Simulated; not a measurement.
# Ge2H4OCl4 at 10 levels of theory: results, times and hardware

Ge2H4OCl4 has 11 atoms, and is taken here as neutral and with spin multiplicity 1. A run at the CCSD(T)/def2-TZVPP level finished in 5.1 min, on 8 threads of an Intel Xeon 6975P-C (Granite Rapids). Every run below took under ten minutes.

Neighbour distances: Ge–Cl 2.14 to 2.16 Å, Ge–O 1.82 Å, Ge–H 1.53 to 1.54 Å, O–H 0.97 Å. No bond of normal length joins GeCl4 and GeH4O, which come within 2.35 Å. Single points, run with an electronic-structure code. Settings: def2-TZVPP. Each run used 8 threads of an Intel Xeon 6975P-C (Granite Rapids).

| Method | Energy (hartree) | Dipole (D) | Wall time | Notes |
| --- | --- | --- | --- | --- |
| LDA | −6059.89825 | 4.52 | 1.9 s | also forces |
| PBE-D4 | −6071.25971 | 4.46 | 2.2 s | also forces |
| B97M-V | −6071.44515 | 4.47 | 6.2 s | also forces |
| r²SCAN-D4 | −6072.54536 | 4.64 | 3.4 s | also forces |
| B3LYP-D4 | −6072.88360 | 4.63 | 6.0 s | also forces |
| PBE0-D4 | −6071.51601 | 4.67 | 5.6 s | also forces |
| ωB97M-V | −6072.36966 | 4.72 | 10 s | also forces |
| PBE-QIDH | −6070.51355 | – | 6.2 s |  |
| MP2 | −6067.71523 | – | 5.0 s |  |
| CCSD(T) | −6067.84438 | – | 5.1 min |  |

At the same numerical settings on the same kind of machine, r²SCAN-D4 took about 1.5 times as long as PBE-D4, and ωB97M-V about 4.6 times. No ratio to PBE-D4 is drawn for PBE-QIDH, MP2 or CCSD(T), since the runs differ in settings.

The CCSD(T) run was launched with `dft run input.yaml --threads 8 --pin off --max-ram 18432MiB --backend cpu --events-out ev --progress --plain --runs-dir out`.

Times are wall-clock times, each measured once on a host shared with other jobs, which makes it rough. The times of the program are those of a development build of December 2026. Unless noted, its times include a search for a lower state from other starts. Results belong to these settings; their convergence is not shown here.
